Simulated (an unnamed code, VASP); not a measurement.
# Timings for Ba2ZrS4: r²SCAN

The system is a crystal of composition Ba2ZrS4. A relaxation of cell and atoms at the r²SCAN+rVV10 level (7 atoms, 4×4×6 k mesh) took 95 s in the unnamed code, on 2 threads of an AMD EPYC 7R13 (Zen 3).

Starting cell: 7 atoms, space group C2/m, edges of 6.924, 6.924 and 4.627 Å, angles of 89.5°, 89.5° and 64.9°, 28.69 Å³ per atom. Relaxation of cell and atoms, run with the unnamed code. Settings: plane waves to 500 eV with PAW; a 4×4×6 k mesh; no spin polarisation. r²SCAN+rVV10 took 95 s on 2 threads of an AMD EPYC 7R13 (Zen 3). Result: relaxed volume 29.61 Å³/atom, gap 1.04 eV.

Another cell: 14 atoms, space group C2/m, edges of 6.461, 8.125 and 7.851 Å, angles of 90°, 72.3° and 65.7°, 25.31 Å³ per atom. Single point with forces and stress, run with VASP 6.6.1. Settings: plane waves to 500 eV with PAW (Ba_sv, S, Zr_sv); a 4×4×2 k mesh; no spin polarisation; PBEsol. Result: gap 0.30 eV, pressure 0.7 GPa, largest force 0.060 eV/Å.

The r²SCAN+rVV10 run was launched with `dft run input.yaml --threads 2 --pin off --max-ram 20275MiB --backend cpu --events-out ev --progress --plain --runs-dir out`.

Each time is the wall time of a single run on a host shared with other jobs, which makes it rough. The unnamed code was a development build of December 2026, and later builds may differ in speed. Gaps are read on the k mesh, which can miss the band edges. Results belong to these settings; their convergence is not shown here.
